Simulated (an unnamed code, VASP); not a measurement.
Timings for OsSbSe: r²SCAN

The system is a crystal of composition OsSbSe. A relaxation of cell and atoms at the r²SCAN+rVV10 level (6 atoms, 6×6×4 k mesh) needed 96 min in VASP, with 1 MPI rank on an AMD EPYC (Zen 5).

Starting cell: 6 atoms, space group P4/nmm, edges of 4.274, 4.274 and 7.130 Å, angles of 90°, 21.70 Å³ per atom. Relaxation of cell and atoms, run with VASP 6.6.1. Settings: plane waves to 660 eV with PAW (Os, Sb, Se); a 6×6×4 k mesh; no spin polarisation. r²SCAN+rVV10 took 96 min with 1 MPI rank on an AMD EPYC (Zen 5). Result: relaxed volume 22.12 Å³/atom, no gap.

The time of r²SCAN+rVV10 includes a first relaxation with PBE, which took 33 min.

Starting cell: 6 atoms, space group P4/nmm, edges of 4.201, 4.201 and 6.979 Å, angles of 90°, 20.53 Å³ per atom. Relaxation of cell and atoms, run with the unnamed code. Further output: fields on a grid. Settings: plane waves to 420 eV with PAW; a 6×6×4 k mesh; no spin polarisation; PBEsol. Result: relaxed volume 21.70 Å³/atom, no gap.

Each step of the r²SCAN+rVV10 run was launched with:
    mpirun -np 1 vasp_std > vasp.out

Times are wall-clock times, each measured once on a shared host, where other jobs can slow it. The unnamed code was a development build of December 2026. Results belong to these settings; their convergence is not shown here.
